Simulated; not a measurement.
# What PBEsol and HSE06 cost for Si47C48Sb

The system is a supercell of composition Si47C48Sb. A run at the HSE06 level (96 atoms, 1×1×1 shifted k mesh) took 51 s, on one NVIDIA GB300 GPU and 8 threads of an Arm Neoverse V2. Every run below took under a minute.

Cell: 96 atoms, edges of 9.234, 10.663 and 10.076 Å, angles of 90°, 10.33 Å³ per atom. Single point with forces, populations and analysis of states, run with an electronic-structure code. Settings: plane waves to 420 eV with PAW; a 1×1×1 shifted k mesh; spin-polarised; symmetry off. HSE06 took 51 s on one NVIDIA GB300 GPU and 8 threads of an Arm Neoverse V2. Result: largest force 0.178 eV/Å.

At one k point in this cell, the results of HSE06 may be off.

Starting cell: 96 atoms, edges of 9.234, 10.663 and 10.076 Å, angles of 90°, 10.33 Å³ per atom. Its atoms' positions may differ from those above. Relaxation of the atoms, run with an electronic-structure code. Further output: populations. Settings: plane waves to 420 eV with PAW; a 1×1×1 shifted k mesh; spin-polarised; symmetry off. PBEsol took 8.5 s on one NVIDIA GB300 GPU and 8 threads of an Arm Neoverse V2. Result: gap 0.06 eV, net moment 0.89 μB.

The HSE06 run was launched with `dft run in.yaml --threads 8 --pin off --max-ram 118750MiB --runs-dir r --events-out ev --progress --plain --backend cuda --devices 0,`.

Times are wall-clock times, each measured once on a shared host, where other jobs can slow it. Other jobs may have used the GPU too. The program was a development build of December 2026, and later builds may differ in speed. With spin, its times can include a search for a lower state. Gaps lie between the cell's highest filled and lowest empty level on the k mesh. The results hold for the settings shown, and need not be converged.
